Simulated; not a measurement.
# C22H22N4S4Si2 at 2 levels of theory: results, times and hardware

C22H22N4S4Si2 has 54 atoms, and is taken here with a charge of +1 and with spin multiplicity 2. A run at the PBE0-D4/def2-SVP level (582 basis functions) needed 8.0 s, on one NVIDIA H100 GPU and 2 threads of an AMD EPYC 7R13 (Zen 3).

Neighbour distances include: C–S 1.73 to 1.77 Å, Si–C 1.85 to 1.88 Å, C–N 1.32 to 1.35 Å, C–C 1.23 to 1.44 Å. Single points, computed with an electronic-structure code. Settings: def2-SVP (582 functions); unrestricted; no search from other starts; density fitting. Each run used one NVIDIA H100 GPU and 2 threads of an AMD EPYC 7R13 (Zen 3).

| Method | Energy (hartree) | Wall time | Notes |
| --- | --- | --- | --- |
| PBE-D4 | −3238.41796 | 7.5 s | started from an earlier run |
| PBE0-D4 | −3238.64326 | 8.0 s |  |

No ratio is drawn from the two times, since the runs differ in settings.

The PBE0-D4 run was launched with `dft run in.yaml --threads 2 --pin off --events-out ev --progress --plain --max-ram 20480MiB --backend cuda --devices 0, --max-vram 18GiB`.

Each time is the wall time of a single run on a host shared with other jobs, which makes it rough. Other jobs may have used the GPU too. The times of the program are those of a development build of December 2026. The results hold for the settings shown, and need not be converged.
